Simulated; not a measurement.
# What HF and r²SCAN cost for CH2FSSn

CH2FSSn (SMILES FC[S]#[Sn]) has 6 atoms, and is taken here as neutral and with spin multiplicity 2. A run at the r²SCAN-D4/def2-SVP level (82 basis functions) took 8.4 s, on 1 thread of an AMD EPYC (Zen 3).

Neighbour distances: Sn–S 2.39 Å, C–S 1.86 Å, C–F 1.35 Å, C–H 1.09 Å. Single points, run with an electronic-structure code. Settings: unrestricted. Each run used 1 thread of an AMD EPYC (Zen 3).
- r²SCAN-D4 (def2-SVP, 82 functions; no search from other starts; core potential): 8.4 s; energy −751.39372 hartree
- HF (STO-3G, 48 functions): 8.8 s; energy −6493.04674 hartree

No ratio is drawn from the two times, since the runs differ in settings.

The r²SCAN-D4/def2-SVP run was launched with `dft run input.yaml --threads 1 --pin off --max-ram 2610MiB --events-out events.jsonl --progress --plain --runs-dir runs`.

Times are wall-clock times, each measured once on a shared host, where other jobs can slow it. The times of the program are those of a development build of December 2026. Unless noted, its times include a search for a lower state from other starts. The results hold for the settings shown, and need not be converged.
